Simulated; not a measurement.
# How long does CCSD(T) take for LiSiOBr?

LiSiOBr has 4 atoms, and is taken here as neutral and with spin multiplicity 1. A run at the CCSD(T)/def2-TZVPP level (140 basis functions) needed 39 s, on 2 threads of an Intel Xeon at 2.5 GHz (Skylake/Cascade Lake). Every run below took under a minute.

Neighbour distances: Si–Br 2.70 Å, Li–Br 2.29 Å, Si–O 1.52 Å, Li–Si 2.54 Å. Single points, run with an electronic-structure code. Each one ran with 2 threads of an Intel Xeon at 2.5 GHz (Skylake/Cascade Lake).
- PBE0 (def2-TZVPD, 157 functions; also forces): 9.0 s; energy −2946.01079 hartree, HOMO–LUMO gap 5.16 eV, dipole 8.36 D
- CCSD(T) (def2-TZVPP, 140 functions; 15 frozen orbitals): 39 s; energy −2944.49023 hartree, correlation energy −0.69882 hartree

No cost ratio is given, since the runs differ in settings.

The CCSD(T)/def2-TZVPP run was launched with `dft run input.yaml --threads 2 --pin off --max-ram 4350MiB --events-out events.jsonl --progress --plain --runs-dir runs`.

Times are wall-clock times, each measured once on a host shared with other jobs, which makes it rough. The program was a development build of December 2026, and later builds may differ in speed. Unless noted, its times include a search for a lower state from other starts. Results belong to these settings; their convergence is not shown here.
